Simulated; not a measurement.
# Timings for CH7AsSi: HF and r²SCAN

CH7AsSi (SMILES C[AsH2+][SiH2-]) has 10 atoms, and is taken here as neutral and with spin multiplicity 1. A run at the r²SCAN-D4/def2-SVP level (99 basis functions) needed 1.9 s, on 2 threads of an Arm Neoverse V1. Every run below took under ten seconds.

Neighbour distances include: Si–As 2.47 Å, C–As 1.98 Å, As–H 1.49 Å, Si–H 1.51 Å. Single points, computed with an electronic-structure code. Hardware for each run: 2 threads of an Arm Neoverse V1.
- r²SCAN-D4 (def2-SVP, 99 functions; no search from other starts): 1.9 s; energy −2567.15085 hartree
- HF (STO-3G, 39 functions): 0.18 s; energy −2536.28069 hartree

No ratio is drawn from the two times, since the runs differ in settings.

The r²SCAN-D4/def2-SVP run was launched with `dft run input.yaml --threads 2 --pin off --max-ram 4350MiB --events-out events.jsonl --progress --plain --runs-dir runs`.

Times are wall-clock times, each measured once on a shared host, where other jobs can slow it. The times of the program are those of a development build of December 2026. Unless noted, its times include a search for a lower state from other starts. Results belong to these settings; their convergence is not shown here.
